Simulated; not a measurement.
# What HF and r²SCAN cost for Sn2H4O

Sn2H4O has 7 atoms, and is taken here as neutral and with spin multiplicity 1. A run at the r²SCAN-D4/def2-SVP level (86 basis functions) took 1.3 s, on 2 threads of an Arm Neoverse V2. Every run below took under ten seconds.

Neighbour distances: Sn–Sn 2.99 Å, Sn–O 1.97 Å, Sn–H 1.75 Å, O–H 0.95 Å. No bond of normal length joins Sn2H3O and H, which come within 2.20 Å. Single points, computed with an electronic-structure code. Each one ran with 2 threads of an Arm Neoverse V2.

| Method | Basis | Energy (hartree) | Wall time | Notes |
| --- | --- | --- | --- | --- |
| r²SCAN-D4 | def2-SVP (86 functions) | −506.25403 | 1.3 s | no search from other starts; core potential |
| HF | STO-3G (63 functions) | −12002.62747 | 0.62 s |  |

No cost ratio is given, since the runs differ in settings.

The r²SCAN-D4/def2-SVP run was launched with `dft run input.yaml --threads 2 --pin off --max-ram 4350MiB --events-out events.jsonl --progress --plain --runs-dir runs`.

Each time is the wall time of a single run on a shared host, where other jobs can slow it. The program was a development build of December 2026, and later builds may differ in speed. Unless noted, its times include a search for a lower state from other starts. Results belong to these settings; their convergence is not shown here.
